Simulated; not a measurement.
# Ti23GaO47 at 2 levels of theory: results, times and hardware

The system is a supercell of composition Ti23GaO47 with a charge of −1 per cell. A run at the HSE06 level (71 atoms, 1×1×1 shifted k mesh) finished in 13 min, on 7 threads of an Arm Neoverse V2.

Cell: 71 atoms, edges of 9.183, 9.183 and 8.817 Å, angles of 90°, 10.47 Å³ per atom. Single points with forces, populations and analysis of states, computed with an electronic-structure code. Settings: a 1×1×1 shifted k mesh; no spin polarisation; symmetry off. Hardware for each run: 7 threads of an Arm Neoverse V2.

| Method | Basis | Gap (eV) | Largest force (eV/Å) | Wall time |
| --- | --- | --- | --- | --- |
| r²SCAN | PAW, 500 eV | 0.06 | 0.226 | 51 s |
| HSE06 | PAW, 420 eV | 0.33 | 0.374 | 13 min |

No ratio is drawn from the two times, since the runs differ in settings. At one k point in this cell, the results of HSE06 may be off.

Times are wall-clock times, each measured once on a shared host, where other jobs can slow it. The program was a development build of December 2026, and later builds may differ in speed. Gaps lie between the cell's highest filled and lowest empty level on the k mesh. The 1×1×1 mesh is coarse, and a denser one would cost more. Results belong to these settings; their convergence is not shown here.
